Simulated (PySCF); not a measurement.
C4H6FGa at 5 levels of theory: results, times and hardware

C4H6FGa (SMILES [F][Ga]1[CH]=CC[CH2]1) has 12 atoms, and is taken here as neutral and with spin multiplicity 1. An NMR calculation at the B3LYP/pcSseg-1 level (156 basis functions) took 20 s in PySCF, on 1 thread of an Arm Neoverse V1. Every run below took under a minute.

Neighbour distances: Ga–F 1.76 Å, Ga–C 1.93 to 1.97 Å, C–C 1.35 to 1.54 Å, C–H 1.09 to 1.11 Å. NMR calculations, computed with PySCF 2.14.0 (with in-house routines). Settings: pcSseg-1 (156 functions); density fitting. Each one ran with 1 thread of an Arm Neoverse V1.

Method   Mean C shielding (ppm)  Mean H shielding (ppm)  HOMO–LUMO gap (eV)  Wall time
BP86     93.7                    27.81                   4.50                28 s
PBE      94.1                    27.74                   4.48                26 s
B3LYP    92.7                    28.02                   6.12                20 s
PBE0     98.7                    27.88                   6.60                23 s
ωB97X-D  99.0                    28.04                   10.15               34 s

On like hardware and at like settings, PBE0 took about 0.86 times as long as PBE. A ratio under one can come from fewer iterations or a quieter host.

Times are wall-clock times, each measured once on a host shared with other jobs, which makes it rough. The results hold for the settings shown, and need not be converged.
